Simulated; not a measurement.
# CH3FNO at 3 levels of theory: results, times and hardware

CH3FNO has 7 atoms, and is taken here with a charge of −1 and with spin multiplicity 1. A run at the CCSD(T)/def2-SVPD level (110 basis functions) took 8.4 s, on 2 threads of an Arm Neoverse V2. Every run below took under ten seconds.

Neighbour distances: C–O 1.42 Å, C–N 1.42 Å, O–H 0.96 Å, N–H 1.01 to 1.04 Å. No bond of normal length joins CH3NO and F, which come within 1.67 Å. Single points, computed with an electronic-structure code. Hardware for each run: 2 threads of an Arm Neoverse V2.
- PBE0 (def2-TZVPD, 181 functions; also forces): 2.3 s; energy −269.52177 hartree, HOMO–LUMO gap 3.99 eV
- MP2 (def2-TZVPPD, 205 functions; 4 frozen orbitals): 2.4 s; energy −269.30141 hartree, correlation energy −0.89740 hartree
- CCSD(T) (def2-SVPD, 110 functions; 4 frozen orbitals): 8.4 s; energy −268.87500 hartree, correlation energy −0.78044 hartree

No ratio to PBE0/def2-TZVPD is drawn for MP2/def2-TZVPPD or CCSD(T)/def2-SVPD, since the runs differ in settings. The highest filled level lies above zero in at least one run, where the extra charge is then held only by the finite basis.

The CCSD(T)/def2-SVPD run was launched with `dft run input.yaml --threads 2 --pin off --max-ram 4350MiB --events-out events.jsonl --progress --plain --runs-dir runs`.

Each time is the wall time of a single run on a host shared with other jobs, which makes it rough. The times of the program are those of a development build of December 2026. Unless noted, its times include a search for a lower state from other starts. The results hold for the settings shown, and need not be converged.
